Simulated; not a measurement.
# The cost of calculations on B2H4O2Cl2

B2H4O2Cl2 (SMILES Cl[BH-]1[OH+][BH-](Cl)[OH+]1) has 10 atoms, and is taken here as neutral and with spin multiplicity 1. A run at the CCSD(T)/def2-TZVPP level (264 basis functions) needed 3.1 min, on 4 threads of an Arm Neoverse V2. Every run below took under five minutes.

Neighbour distances: B–Cl 1.79 to 1.82 Å, B–O 1.54 to 1.55 Å, O–H 0.96 Å, B–H 1.19 to 1.20 Å. Single points, run with an electronic-structure code. Hardware for each run: 4 threads of an Arm Neoverse V2.

| Method | Basis | Energy (hartree) | Correlation energy (hartree) | HOMO–LUMO gap (eV) | Dipole (D) | Wall time | Notes |
| --- | --- | --- | --- | --- | --- | --- | --- |
| LDA | def2-TZVPP (264 functions) | −1118.63328 | – | 6.18 | – | 1.2 s |  |
| BLYP-D4 | def2-TZVPP (264 functions) | −1123.19741 | – | 6.12 | – | 2.3 s |  |
| B97M-V | def2-TZVPP (264 functions) | −1122.98561 | – | 6.97 | – | 8.5 s |  |
| r²SCAN-D4 | def2-TZVPP (264 functions) | −1123.08379 | – | 7.21 | 1.82 | 4.9 s | also forces |
| HSE06-D4 | def2-TZVPP (264 functions) | −1122.69623 | – | 7.79 | – | 3.4 s |  |
| PBE0-D4 | def2-TZVPP (264 functions) | −1122.72246 | – | 8.57 | – | 3.1 s |  |
| r²SCAN0-D4 | def2-TZVPP (264 functions) | −1123.05621 | – | 9.19 | – | 5.5 s |  |
| PBE-QIDH | def2-TZVPP (264 functions) | −1122.52779 | – | – | – | 5.5 s | 14 frozen orbitals |
| MP2 | def2-QZVPP (488 functions) | −1121.92028 | −1.17463 | – | – | 21 s | 14 frozen orbitals |
| RPA@PBE | def2-TZVPP (264 functions) | −1122.37425 | −1.72895 | – | – | 6.5 s | 14 frozen orbitals |
| CCSD(T) | def2-TZVPP (264 functions) | −1121.88600 | −1.17452 | – | – | 3.1 min | 14 frozen orbitals |

At the same numerical settings on the same kind of machine, PBE-QIDH/def2-TZVPP took about 4.4 times as long as LDA/def2-TZVPP, RPA@PBE/def2-TZVPP about 5.2 times and CCSD(T)/def2-TZVPP about 150 times. No ratio to LDA/def2-TZVPP is drawn for r²SCAN-D4/def2-TZVPP or MP2/def2-QZVPP, since the runs differ in settings.

The CCSD(T)/def2-TZVPP run was launched with `dft run in.yaml --threads 4 --pin off --events-out ev --progress --plain --max-ram 10444MiB`.

Each time is the wall time of a single run on a host shared with other jobs, which makes it rough. The times of the program are those of a development build of December 2026. Unless noted, its times include a search for a lower state from other starts. Results belong to these settings; their convergence is not shown here.
